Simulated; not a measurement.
The cost of calculations on B33P31

The system is a supercell of composition B33P31 with a charge of +3 per cell. A run at the HSE06 level (64 atoms, 1×1×1 shifted k mesh) finished in 3.6 min, on 7 threads of an Arm Neoverse V2.

Starting cell: 64 atoms, edges of 9.040 Å, angles of 90°, 11.54 Å³ per atom. Relaxation of the atoms, run with an electronic-structure code. Further output: populations. Settings: plane waves to 420 eV with PAW; a 1×1×1 shifted k mesh; spin-polarised; symmetry off. PBEsol took 1.9 min on 7 threads of an Arm Neoverse V2. Result: gap 0.10 eV, net moment 0.99 μB.

Cell: 64 atoms, edges of 9.040 Å, angles of 90°, 11.54 Å³ per atom. Its atoms' positions may differ from those above. Single point with forces, populations and analysis of states, computed with an electronic-structure code. Settings: plane waves to 420 eV with PAW; a 1×1×1 shifted k mesh; spin-polarised; symmetry off. HSE06 took 3.6 min on 7 threads of an Arm Neoverse V2. Result: largest force 0.549 eV/Å.

At one k point in this cell, the results of HSE06 may be off. The forces show that the atoms are well away from equilibrium.

The HSE06 run was launched with:
    dft run in.yaml --threads 7 --pin off --max-ram 13300MiB --runs-dir r --events-out ev --progress --plain

Times are wall-clock times, each measured once on a host shared with other jobs, which makes it rough. The times of the program are those of a development build of December 2026. With spin, its times can include a search for a lower state. Gaps lie between the cell's highest filled and lowest empty level on the k mesh. Results belong to these settings; their convergence is not shown here.
